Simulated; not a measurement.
The cost of calculations on Ga31SbAs32

The system is a supercell of composition Ga31SbAs32 with a charge of +1 per cell. A run at the HSE06 level (64 atoms, 1×1×1 shifted k mesh) finished in 82 s, on one NVIDIA GB200 GPU and 8 threads of an Arm Neoverse V2. Every run below took under five minutes.

Cell: 64 atoms, edges of 11.320 Å, angles of 90°, 22.67 Å³ per atom. Single point with forces, populations and analysis of states, computed with an electronic-structure code. Settings: plane waves to 420 eV with PAW; a 1×1×1 shifted k mesh; spin-polarised; symmetry off. HSE06 took 82 s on one NVIDIA GB200 GPU and 8 threads of an Arm Neoverse V2. Result: largest force 0.184 eV/Å.

At one k point in this cell, the results of HSE06 may be off.

Starting cell: 64 atoms, edges of 11.320 Å, angles of 90°, 22.67 Å³ per atom. Its atoms' positions may differ from those above. Relaxation of the atoms, run with an electronic-structure code. Further output: populations. Settings: plane waves to 420 eV with PAW; a 1×1×1 shifted k mesh; spin-polarised; symmetry off. PBEsol took 5.7 s on one NVIDIA GB200 GPU and 8 threads of an Arm Neoverse V2. Result: gap 0.16 eV, net moment 1.00 μB.

The HSE06 run was launched with:
    dft run in.yaml --threads 8 --pin off --max-ram 118750MiB --runs-dir r --events-out ev --progress --plain --backend cuda --devices 0, --max-vram 170GiB

Each time is the wall time of a single run on a shared host, where other jobs can slow it. Other jobs may have used the GPU too. The program was a development build of December 2026, and later builds may differ in speed. With spin, its times can include a search for a lower state. Gaps lie between the cell's highest filled and lowest empty level on the k mesh. The results hold for the settings shown, and need not be converged.
